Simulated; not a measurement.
# BI3: results and run times by method

The system is a crystal of composition BI3. A relaxation of cell and atoms at the r²SCAN+rVV10 level (4 atoms, 4×4×4 k mesh) took 40 s, on 2 threads of an Intel Xeon at 2.7 GHz. Every run below took under a minute.

Starting cell: 4 atoms, space group Pm-3m, edges of 5.091 Å, angles of 90°, 32.98 Å³ per atom. Relaxation of cell and atoms, run with an electronic-structure code. Further output: fields on a grid. Settings: plane waves to 500 eV with PAW; a 4×4×4 k mesh; no spin polarisation. r²SCAN+rVV10 took 40 s on 2 threads of an Intel Xeon at 2.7 GHz. Result: relaxed volume 34.26 Å³/atom, no gap.

Starting cell: 4 atoms, space group Pm-3m, edges of 5.231 Å, angles of 90°, 35.77 Å³ per atom. Relaxation of cell and atoms, computed with an electronic-structure code. Settings: plane waves to 420 eV with PAW; a 3×3×3 k mesh; no spin polarisation. PBE took 5.0 s on 1 thread of an Arm Neoverse V2. Result: relaxed volume 31.22 Å³/atom, no gap.

The r²SCAN+rVV10 run was launched with `dft run input.yaml --threads 2 --pin off --max-ram 2211MiB --backend cpu --events-out ev --progress --plain --runs-dir out`.

Each time is the wall time of a single run on a shared host, where other jobs can slow it. The times of the program are those of a development build of December 2026. The results hold for the settings shown, and need not be converged.
